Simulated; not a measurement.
# AuO2F at 3 levels of theory: results, times and hardware

The system is a crystal of composition AuO2F. A run at the r²SCAN level (8 atoms, 6×6×6 k mesh) took 1.9 min, on 2 threads of an Arm Neoverse N1.

Cell: 8 atoms, space group C222_1, edges of 5.502, 5.502 and 4.349 Å, angles of 90°, 90° and 101.9°, 16.10 Å³ per atom. Single points with forces and stress, run with an electronic-structure code. Settings: no spin polarisation.

| Method | Basis | k mesh | Gap (eV) | Pressure (GPa) | Largest force (eV/Å) | Wall time | Hardware | Notes |
| --- | --- | --- | --- | --- | --- | --- | --- | --- |
| PBE | PAW, 500 eV | 6×6×6 | 0.98 | −1.4 | 0.331 | 94 s | 2 threads, Arm Neoverse N1 | also Bader charges and fields on a grid |
| PBEsol | PAW, 420 eV | 4×4×4 | 1.00 | −5.3 | 0.776 | 1.8 s | 4 threads, Intel Xeon 6975P-C (Granite Rapids) |  |
| r²SCAN | PAW, 500 eV | 6×6×6 | 1.14 | −5.6 | 0.596 | 1.9 min | 2 threads, Arm Neoverse N1 | also Bader charges and fields on a grid |

No ratio to PBE is drawn for r²SCAN, since the runs differ in settings. From PBE to r²SCAN the gap goes from 0.98 to 1.14 eV.

The r²SCAN run was launched with `dft run input.yaml --threads 2 --pin off --max-ram 4096MiB --backend cpu --events-out ev --progress --plain --runs-dir out`.

Times are wall-clock times, each measured once on a shared host, where other jobs can slow it. The times of the program are those of a development build of December 2026. Gaps are read on the k mesh, which can miss the band edges. Results belong to these settings; their convergence is not shown here.
